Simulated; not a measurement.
# What r²SCAN and CCSD(T) cost for CH4AlF2Si

CH4AlF2Si (SMILES C[SiH][Al]([F])[F]) has 9 atoms, and is taken here as neutral and with spin multiplicity 2. A run at the CCSD(T)/def2-SVP level (98 basis functions) took 19 s, on 2 threads of an Intel Xeon Platinum 8259CL (Cascade Lake).

Neighbour distances include: Al–Si 2.36 Å, Al–F 1.66 Å, Si–C 1.88 Å, Si–H 1.49 Å. Single points, computed with an electronic-structure code. Settings: unrestricted. Each run used 2 threads of an Intel Xeon Platinum 8259CL (Cascade Lake).
- PBE0 (def2-TZVPD, 239 functions; also forces): 13 s; energy −771.89746 hartree, dipole 3.28 D
- MP2 (def2-TZVPP, 233 functions; 13 frozen orbitals): 7.5 s; energy −771.04221 hartree, correlation energy −0.85247 hartree
- CCSD(T) (def2-SVP, 98 functions; 13 frozen orbitals): 19 s; energy −770.40670 hartree, correlation energy −0.70812 hartree

No ratio to PBE0/def2-TZVPD is drawn for MP2/def2-TZVPP or CCSD(T)/def2-SVP, since the runs differ in settings.

Another geometry was used too. Neighbour distances include: Al–Si 2.38 Å, Al–F 1.66 to 1.67 Å, Si–C 1.91 Å, Si–H 1.49 Å. Single point, run with an electronic-structure code. Settings: def2-SVP (98 functions); unrestricted; no search from other starts. r²SCAN-D4 took 2.8 s on 2 threads of an Intel Xeon Platinum 8259CL (Cascade Lake). Result: energy −771.72314 hartree.

The CCSD(T)/def2-SVP run was launched with `dft run input.yaml --threads 2 --pin off --max-ram 4350MiB --events-out events.jsonl --progress --plain --runs-dir runs`.

Times are wall-clock times, each measured once on a shared host, where other jobs can slow it. The program was a development build of December 2026, and later builds may differ in speed. Unless noted, its times include a search for a lower state from other starts. Results belong to these settings; their convergence is not shown here.
